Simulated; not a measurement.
# What HF and r²SCAN cost for C2H4AlP

C2H4AlP (SMILES [AlH2][C]#CP) has 8 atoms, and is taken here as neutral and with spin multiplicity 1. A run at the r²SCAN-D4/def2-SVP level (84 basis functions) needed 2.1 s, on 2 threads of an Intel Xeon at 2.5 GHz (Skylake/Cascade Lake).

Neighbour distances include: C–P 1.77 Å, Al–C 1.94 Å, C–C 1.22 Å, P–H 1.40 Å. Single points, run with an electronic-structure code. Each one ran with 2 threads of an Intel Xeon at 2.5 GHz (Skylake/Cascade Lake).

| Method | Basis | Energy (hartree) | HOMO–LUMO gap (eV) | Wall time | Notes |
| --- | --- | --- | --- | --- | --- |
| r²SCAN-D4 | def2-SVP (84 functions) | −661.97260 | 3.93 | 2.1 s | no search from other starts |
| HF | STO-3G (32 functions) | −652.99395 | – | 0.31 s |  |

No cost ratio is given, since the runs differ in settings.

The r²SCAN-D4/def2-SVP run was launched with `dft run input.yaml --threads 2 --pin off --max-ram 4350MiB --events-out events.jsonl --progress --plain --runs-dir runs`.

Times are wall-clock times, each measured once on a host shared with other jobs, which makes it rough. The program was a development build of December 2026, and later builds may differ in speed. Unless noted, its times include a search for a lower state from other starts. Results belong to these settings; their convergence is not shown here.
